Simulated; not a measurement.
# Y5 at 9 levels of theory: results, times and hardware

Y5 has 5 atoms, and is taken here with a charge of +1 and with spin multiplicity 1. A run at the CCSD(T)/def2-SVP level (155 basis functions) took 3.3 min, on 4 threads of an Arm Neoverse V1, building on an earlier run. Every run below took under five minutes.

Neighbour distances: Y–Y 3.21 to 3.44 Å. Single points, run with an electronic-structure code. Settings: no search from other starts. Each one ran with 4 threads of an Arm Neoverse V1.

| Method | Basis | Energy (hartree) | Correlation energy (hartree) | HOMO–LUMO gap (eV) | Wall time | Notes |
| --- | --- | --- | --- | --- | --- | --- |
| BLYP-D4 | def2-TZVP (200 functions) | −191.08775 | – | 0.33 | 7.0 s | core potential; started from an earlier run |
| PBE-D4 | def2-TZVP (200 functions) | −191.28683 | – | 0.30 | 6.5 s | core potential; started from an earlier run; also forces |
| r²SCAN-D4 | def2-TZVP (200 functions) | −191.28364 | – | 0.45 | 12 s | core potential; started from an earlier run |
| HF | STO-3G (135 functions) | −16487.05536 | – | 5.41 | 6.0 s |  |
| LC-ωPBE | def2-TZVP (200 functions) | −191.17118 | – | 4.80 | 23 s | core potential; started from an earlier run |
| PBE0-D4 | def2-TZVP (200 functions) | −191.17063 | – | 1.47 | 12 s | core potential; started from an earlier run |
| ωB97M-V | def2-TZVP (200 functions) | −190.79072 | – | 4.60 | 2.2 min | core potential; started from an earlier run |
| MP2 | def2-TZVP (200 functions) | −190.29183 | −1.30659 | – | 26 s | no frozen orbitals; core potential; started from an earlier run |
| CCSD(T) | def2-SVP (155 functions) | −189.97209 | −1.05200 | – | 3.3 min | no frozen orbitals; core potential; started from an earlier run |

No ratio to PBE-D4/def2-TZVP is drawn for the higher levels, since the runs differ in settings. The T1 diagnostic reaches 0.058, so coupled cluster is less dependable here than usual.

The CCSD(T)/def2-SVP run was launched with `dft run in.yaml --threads 4 --pin off --events-out ev --progress --plain --max-ram 4787MiB`.

Each time is the wall time of a single run on a shared host, where other jobs can slow it. The times of the program are those of a development build of December 2026. Results belong to these settings; their convergence is not shown here.
